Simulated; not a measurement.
# How long does MP2 take for CH4BNO?

CH4BNO has 8 atoms, and is taken here with a charge of +1 and with spin multiplicity 2. A run at the MP2/def2-QZVPP level (348 basis functions) took 29 s, on 2 threads of an Arm Neoverse V1.

Neighbour distances include: B–O 1.35 Å, C–N 1.49 Å, B–N 1.36 Å, B–C 1.54 Å. Single points, run with an electronic-structure code. Settings: unrestricted. Each one ran with 2 threads of an Arm Neoverse V1.

| Method | Basis | Energy (hartree) | Correlation energy (hartree) | Wall time | Notes |
| --- | --- | --- | --- | --- | --- |
| PBE-D4 | def2-TZVPP (180 functions) | −194.86447 | – | 3.8 s |  |
| r²SCAN-D4 | def2-TZVPP (180 functions) | −194.99021 | – | 11 s |  |
| B3LYP-D4 | def2-TZVPP (180 functions) | −195.10517 | – | 4.9 s |  |
| PBE0-D4 | def2-TZVPP (180 functions) | −194.87022 | – | 5.0 s |  |
| ωB97M-V | def2-TZVPP (180 functions) | −195.01847 | – | 21 s |  |
| B2PLYP | def2-TZVPP (180 functions) | −194.93741 | – | 8.0 s | 4 frozen orbitals |
| MP2 | def2-TZVPP (180 functions) | −194.63610 | −0.65125 | 4.2 s | 4 frozen orbitals |
| MP2 | def2-QZVPP (348 functions) | −194.69311 | −0.69925 | 29 s | 4 frozen orbitals |

No ratio to PBE-D4/def2-TZVPP is drawn for the higher levels, because of different settings or searches for a lower state.

The MP2/def2-QZVPP run was launched with `dft run in.yaml --threads 2 --pin off --events-out ev --progress --plain --max-ram 4352MiB`.

Times are wall-clock times, each measured once on a shared host, where other jobs can slow it. The program was a development build of December 2026, and later builds may differ in speed. Unless noted, its times include a search for a lower state from other starts. The results hold for the settings shown, and need not be converged.
